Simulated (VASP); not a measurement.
The cost of calculations on Na2LiSnS4

The system is a crystal of composition Na2LiSnS4. A run at the r²SCAN level (8 atoms, 5×5×6 k mesh) needed 46 min in VASP, with 1 MPI rank on an Intel Xeon.

Cell: 8 atoms, space group C2, edges of 6.442, 6.442 and 6.422 Å, angles of 60.3°, 60.3° and 90.9°, 23.62 Å³ per atom. Single points with forces and stress, computed with VASP 6.6.1. Settings: no spin polarisation.

Method  Basis                                k mesh  Gap (eV)  Pressure (GPa)  Largest force (eV/Å)  Wall time  Hardware                      Notes
PBEsol  PAW (Li_sv, Na_pv, S, Sn_d), 750 eV  5×5×5   none      3.5             1.180                 11 min     1 MPI rank, AMD EPYC (Zen 5)
r²SCAN  PAW (Li_sv, Na_pv, S, Sn_d), 830 eV  5×5×6   none      3.9             1.200                 46 min     1 MPI rank, Intel Xeon        also fields on a grid

No ratio is drawn from the two times, since the runs differ in hardware and settings. The forces show that the atoms are well away from equilibrium. The time of r²SCAN includes a first step with PBE, which took 13 min.

Each step of the r²SCAN run was launched with:
    mpirun -np 1 vasp_std > vasp.out

Each time is the wall time of a single run on a host shared with other jobs, which makes it rough. The results hold for the settings shown, and need not be converged.
